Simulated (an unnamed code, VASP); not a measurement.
# How long does G₀W₀@PBE take for MgCdS2?

The system is a crystal of composition MgCdS2. A run at the G₀W₀@PBE level (4 atoms, 4×4×4 k mesh) needed 57 min in VASP, with 1 MPI rank on an AMD EPYC (Zen 5).

Cell: 4 atoms, space group R3m, edges of 7.061 Å, angles of 33.6°, 24.01 Å³ per atom. Single points, run with VASP 6.6.1. Settings: a 4×4×4 k mesh; no spin polarisation.

| Method | Basis | Gap (eV) | Pressure (GPa) | Largest force (eV/Å) | Wall time | Hardware | Notes |
| --- | --- | --- | --- | --- | --- | --- | --- |
| PBE | PAW (Cd, Mg, S), 600 eV | 1.92 | 1.4 | 0.078 | 92 s | 1 MPI rank, Intel Xeon Platinum 8481C (Sapphire Rapids) | also forces, stress and fields on a grid |
| r²SCAN | PAW (Cd, Mg, S), 660 eV | 2.41 | 0.1 | 0.067 | 5.5 min | 1 MPI rank, AMD EPYC (Zen 5) | also forces, stress and fields on a grid |
| HSE06 | PAW (Cd, Mg, S), 520 eV | 2.95 | 0.2 | 0.044 | 65 min | 1 MPI rank, Intel Xeon (Emerald Rapids) | also forces, stress and fields on a grid |
| G₀W₀@LDA | PAW (Cd_GW, Mg_GW, S_GW), 500 eV | 2.87 | – | – | 30 min | 1 MPI rank, AMD EPYC (Zen 5) | 140 bands; screening to 100 eV; PRECFOCK = Fast |
| G₀W₀@PBE | PAW (Cd_GW, Mg_GW, S_GW), 500 eV | 3.03 | – | – | 57 min | 1 MPI rank, AMD EPYC (Zen 5) | 299 bands; screening to 120 eV; PRECFOCK = Fast |

No ratio to PBE is drawn for the higher levels, since the runs differ in hardware and settings. The 2.87 eV of G₀W₀@LDA is a quasiparticle gap; its starting point has 1.67 eV. The times of r²SCAN and HSE06 include a first step with PBE, which took 69 s and 47 s. Of the 57 min for G₀W₀@PBE, the GW step itself took 48 min.

The cell is the same as above. Single points, computed with the unnamed code. Settings: no spin polarisation.

| Method | Basis | k mesh | Gap (eV) | Pressure (GPa) | Largest force (eV/Å) | Notes |
| --- | --- | --- | --- | --- | --- | --- |
| PBE | PAW, 420 eV | 8×8×8 | 1.92 | 1.2 | 0.025 | also forces, stress and bands on a path |
| r²SCAN | PAW, 500 eV | 6×6×6 | 2.42 | 0.0 | 0.001 | also forces and stress |
| HSE06 | PAW, 420 eV | 4×4×4 | 2.95 | 0.2 | 0.018 | also forces, stress and bands on a path |
| G₀W₀@PBE | PAW, 420 eV | 4×4×4 | 2.98 | – | – | 361 empty bands; screening to 140 eV; contour deformation |

No ratio to PBE is drawn for r²SCAN, HSE06 or G₀W₀@PBE, since the runs differ in hardware and settings. The 2.98 eV of G₀W₀@PBE is a quasiparticle gap; its starting point has 1.91 eV.

Starting cell: 4 atoms, space group R3m, edges of 7.107 Å, angles of 33.6°, 24.53 Å³ per atom. Relaxation of cell and atoms, run with VASP 6.6.1. Settings: plane waves to 660 eV with PAW (Cd, Mg, S); a 6×6×6 k mesh; no spin polarisation. r²SCAN took 60 min with 1 MPI rank on an Intel Xeon. Result: relaxed volume 24.00 Å³/atom, gap 2.42 eV.

The time of r²SCAN includes a first relaxation with PBE, which took 11 min.

Each step of the G₀W₀@PBE (VASP) run was launched with `mpirun -np 1 vasp_std > vasp.out`.

Times are wall-clock times, each measured once on a shared host, where other jobs can slow it. Gaps are read on the k mesh, which can miss the band edges. The results hold for the settings shown, and need not be converged.
